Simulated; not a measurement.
# The cost of calculations on AlBH3S

AlBH3S has 6 atoms, and is taken here as neutral and with spin multiplicity 2. A run at the CCSD(T)/def2-TZVPP level (157 basis functions) finished in 73 s, on 2 threads of an Arm Neoverse V2. Every run below took under five minutes.

Neighbour distances: Al–S 2.48 Å, Al–B 2.05 Å, S–H 1.35 Å, B–H 1.20 Å. Single points, computed with an electronic-structure code. Settings: def2-TZVPP (157 functions); unrestricted. Each one ran with 2 threads of an Arm Neoverse V2.
- PBE-D4: 7.5 s; energy −666.82189 hartree
- r²SCAN-D4: 21 s; energy −667.09456 hartree
- B3LYP-D4: 7.0 s; energy −667.22322 hartree
- PBE0-D4: 9.5 s; energy −666.87930 hartree
- ωB97M-V: 35 s; energy −667.10241 hartree
- CCSD(T) (11 frozen orbitals): 73 s; energy −666.18077 hartree, correlation energy −0.40040 hartree

No ratio to PBE-D4 is drawn for the higher levels, because of different settings or searches for a lower state. ⟨S²⟩ of the unrestricted determinant reaches 1.08, against 0.75 for a pure spin state. The T1 diagnostic reaches 0.063, so coupled cluster is less dependable here than usual.

The CCSD(T) run was launched with `dft run in.yaml --threads 2 --pin off --events-out ev --progress --plain --max-ram 4352MiB`.

Each time is the wall time of a single run on a host shared with other jobs, which makes it rough. The times of the program are those of a development build of December 2026. Unless noted, its times include a search for a lower state from other starts. Results belong to these settings; their convergence is not shown here.
